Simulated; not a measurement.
# C3H7BO2: results and run times by method

C3H7BO2 (SMILES CBOC(C)=O) has 13 atoms, and is taken here as neutral and with spin multiplicity 1. A run at the CCSD(T)/def2-TZVPP level (284 basis functions) finished in 2.8 min, on 4 threads of an Intel Xeon 6975P-C (Granite Rapids).

Neighbour distances include: C–O 1.19 to 1.37 Å, B–O 1.38 Å, C–C 1.49 Å, B–C 1.55 Å. Single points, run with an electronic-structure code. Each run used 4 threads of an Intel Xeon 6975P-C (Granite Rapids).

| Method | Basis | Energy (hartree) | Correlation energy (hartree) | HOMO–LUMO gap (eV) | Dipole (D) | Wall time | Notes |
| --- | --- | --- | --- | --- | --- | --- | --- |
| LDA | def2-TZVPP (284 functions) | −291.54168 | – | 4.59 | – | 0.80 s |  |
| BLYP-D4 | def2-TZVPP (284 functions) | −293.93162 | – | 4.72 | – | 1.3 s |  |
| B97M-V | def2-TZVPP (284 functions) | −293.97972 | – | 5.55 | – | 3.9 s |  |
| r²SCAN-D4 | def2-TZVPP (284 functions) | −293.84801 | – | 5.34 | 2.37 | 2.5 s | also forces |
| HSE06-D4 | def2-TZVPP (284 functions) | −293.65690 | – | 6.63 | – | 1.8 s |  |
| PBE0-D4 | def2-TZVPP (284 functions) | −293.67310 | – | 7.43 | – | 1.7 s |  |
| ωB97X-V | def2-TZVPP (284 functions) | −293.91940 | – | 12.19 | – | 4.0 s |  |
| B2PLYP | def2-TZVPP (284 functions) | −293.77799 | – | – | – | 3.5 s | 6 frozen orbitals |
| MP2 | def2-QZVPP (552 functions) | −293.42931 | −1.13688 | – | – | 16 s | 6 frozen orbitals |
| RPA@PBE | def2-TZVPP (284 functions) | −293.92515 | −1.71317 | – | – | 3.8 s | 6 frozen orbitals |
| CCSD(T) | def2-TZVPP (284 functions) | −293.42225 | −1.14349 | – | – | 2.8 min | 6 frozen orbitals |

With matching settings and hardware, B2PLYP/def2-TZVPP took about 2.7 times as long as BLYP-D4/def2-TZVPP, RPA@PBE/def2-TZVPP about 2.9 times and CCSD(T)/def2-TZVPP about 130 times. No ratio to BLYP-D4/def2-TZVPP is drawn for r²SCAN-D4/def2-TZVPP or MP2/def2-QZVPP, since the runs differ in settings.

The CCSD(T)/def2-TZVPP run was launched with `dft run in.yaml --threads 4 --pin off --events-out ev --progress --plain --max-ram 10444MiB`.

Each time is the wall time of a single run on a shared host, where other jobs can slow it. The times of the program are those of a development build of December 2026. Unless noted, its times include a search for a lower state from other starts. Results belong to these settings; their convergence is not shown here.
